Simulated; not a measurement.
How long does CCSD(T) take for ZnGaSi2H3?

ZnGaSi2H3 has 7 atoms, and is taken here as neutral and with spin multiplicity 3, which need not be its ground state. A run at the CCSD(T)/def2-SVP level (114 basis functions) took 48 s, on 2 threads of an Intel Xeon 6975P-C (Granite Rapids).

Neighbour distances: Ga–Si 2.44 Å, Zn–Si 2.70 Å, Si–Si 2.44 Å, Si–H 1.50 to 1.51 Å. Single points, computed with an electronic-structure code. Settings: unrestricted. Each run used 2 threads of an Intel Xeon 6975P-C (Granite Rapids).

Method   Basis                       Energy (hartree)  Correlation energy (hartree)  Dipole (D)  Wall time  Notes
PBE0     def2-TZVPD (218 functions)  −4284.25788       –                             1.92        20 s       also forces
MP2      def2-TZVPP (238 functions)  −4281.88129       −1.25066                      –           20 s       24 frozen orbitals
CCSD(T)  def2-SVP (114 functions)    −4280.70422       −0.77159                      –           48 s       24 frozen orbitals

No ratio to PBE0/def2-TZVPD is drawn for MP2/def2-TZVPP or CCSD(T)/def2-SVP, since the runs differ in settings.

The CCSD(T)/def2-SVP run was launched with:
    dft run input.yaml --threads 2 --pin off --max-ram 4350MiB --events-out events.jsonl --progress --plain --runs-dir runs

Times are wall-clock times, each measured once on a shared host, where other jobs can slow it. The program was a development build of December 2026, and later builds may differ in speed. Unless noted, its times include a search for a lower state from other starts. The results hold for the settings shown, and need not be converged.
